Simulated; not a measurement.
# C2H7BGa: results and run times by method

C2H7BGa has 11 atoms, and is taken here with a charge of +1 and with spin multiplicity 1. A run at the r²SCAN-D4/def2-SVP level (109 basis functions) took 1.8 s, on 2 threads of an Arm Neoverse V2.

Neighbour distances: B–C 1.42 Å, C–H 1.08 to 1.11 Å, B–H 1.15 Å. No bond of normal length joins CH3B, CH4 and Ga, which come within 1.51 Å. Single points, run with an electronic-structure code. Hardware for each run: 2 threads of an Arm Neoverse V2.

| Method | Basis | Energy (hartree) | Wall time | Notes |
| --- | --- | --- | --- | --- |
| r²SCAN-D4 | def2-SVP (109 functions) | −2029.40639 | 1.8 s | no search from other starts |
| HF | STO-3G (40 functions) | −2003.79974 | 0.68 s |  |

No cost ratio is given, since the runs differ in settings.

The r²SCAN-D4/def2-SVP run was launched with `dft run input.yaml --threads 2 --pin off --max-ram 4350MiB --events-out events.jsonl --progress --plain --runs-dir runs`.

Times are wall-clock times, each measured once on a shared host, where other jobs can slow it. The program was a development build of December 2026, and later builds may differ in speed. Unless noted, its times include a search for a lower state from other starts. Results belong to these settings; their convergence is not shown here.
